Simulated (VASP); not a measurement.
# HfW3B2: results and run times by method

The system is a crystal of composition HfW3B2. A relaxation of cell and atoms at the r²SCAN level (6 atoms, 12×12×6 k mesh) finished in 65 min in VASP, with 1 MPI rank on an Intel Xeon.

Starting cell: 6 atoms, space group P-3m1, edges of 4.105, 4.105 and 5.867 Å, angles of 90°, 90° and 120°, 14.27 Å³ per atom. Relaxations of cell and atoms, run with VASP 6.6.1. Settings: a 12×12×6 k mesh; no spin polarisation.

| Method | Basis | Relaxed volume (Å³/atom) | Gap (eV) | Wall time | Hardware |
| --- | --- | --- | --- | --- | --- |
| PBE | PAW (B, Hf_pv, W_sv), 500 eV | 14.25 | none | 15 min | 1 MPI rank, AMD EPYC (Zen 5) |
| r²SCAN | PAW (B, Hf_pv, W_sv), 550 eV | 14.08 | none | 65 min | 1 MPI rank, Intel Xeon |

No ratio is drawn from the two times, since the runs differ in hardware and settings. The time of r²SCAN includes a first relaxation with PBE, which took 21 min.

Each step of the r²SCAN run was launched with `mpirun -np 1 vasp_std > vasp.out`.

Times are wall-clock times, each measured once on a host shared with other jobs, which makes it rough. Results belong to these settings; their convergence is not shown here.
